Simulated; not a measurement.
# What r²SCAN and PBE0 cost for BSiH5O2

BSiH5O2 (SMILES OBO[SiH3]) has 9 atoms, and is taken here as neutral and with spin multiplicity 3, which need not be its ground state. A run at the PBE0/def2-TZVPD level (205 basis functions) finished in 89 s, on 2 threads of an Arm Neoverse V1. Every run below took under five minutes.

Neighbour distances include: Si–O 1.68 Å, B–O 1.36 Å, Si–H 1.49 Å, O–H 0.96 Å. Single point, run with an electronic-structure code. Settings: def2-TZVPD (205 functions); unrestricted. PBE0 took 89 s on 2 threads of an Arm Neoverse V1. Result: energy −467.42440 hartree.

Another geometry was used too. Neighbour distances include: Si–O 1.62 Å, B–O 1.33 to 1.35 Å, Si–H 1.46 Å, O–H 0.96 Å. Single point, computed with an electronic-structure code. Settings: def2-SVP (85 functions); unrestricted; no search from other starts. r²SCAN-D4 took 4.2 s on 2 threads of an Arm Neoverse V1. Result: energy −467.30620 hartree.

The PBE0/def2-TZVPD run was launched with `dft run input.yaml --threads 2 --pin off --max-ram 4350MiB --events-out events.jsonl --progress --plain --runs-dir runs`.

Each time is the wall time of a single run on a host shared with other jobs, which makes it rough. The program was a development build of December 2026, and later builds may differ in speed. Unless noted, its times include a search for a lower state from other starts. Results belong to these settings; their convergence is not shown here.
